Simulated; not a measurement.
# What RPBE and RPA@HF cost for C2H8AlNS

C2H8AlNS has 13 atoms, and is taken here as neutral and with spin multiplicity 3, which need not be its ground state. A run at the RPA@HF/def2-TZVPP level (289 basis functions) needed 16 s, on one NVIDIA H100 GPU and 2 threads of an AMD EPYC 7R13 (Zen 3).

Neighbour distances include: Al–S 2.36 Å, Al–N 1.82 Å, C–N 1.17 to 1.68 Å, S–H 1.20 Å. No bond of normal length joins C2H7AlNS and H, which come within 2.07 Å. The geometry need not be a minimum. Single point, run with an electronic-structure code. Settings: def2-TZVPP (289 functions); unrestricted. RPA@HF (13 frozen orbitals) took 16 s on one NVIDIA H100 GPU and 2 threads of an AMD EPYC 7R13 (Zen 3). Result: energy −775.05712 hartree, correlation energy −0.99027 hartree.

A busy host probably lengthened the run of RPA@HF.

Another geometry was used too. Neighbour distances include: Al–S 2.18 Å, Al–N 1.77 Å, C–N 1.44 to 1.47 Å, S–H 1.37 Å. The geometry need not be a minimum. Single point with forces, computed with an electronic-structure code. Settings: def2-SVP (118 functions); restricted open-shell. RPBE-D3(BJ) took 17 s on 2 threads of an AMD EPYC 7R13 (Zen 3). Result: energy −775.98702 hartree, dipole 6.36 D.

The RPA@HF/def2-TZVPP run was launched with `dft run in.yaml --threads 2 --pin off --events-out ev --progress --plain --max-ram 32768MiB --backend cuda --devices 0, --max-vram 18GiB`.

Times are wall-clock times, each measured once on a host shared with other jobs, which makes it rough. Other jobs may have used the GPU too. The program was a development build of December 2026, and later builds may differ in speed. Unless noted, its times include a search for a lower state from other starts. The results hold for the settings shown, and need not be converged.
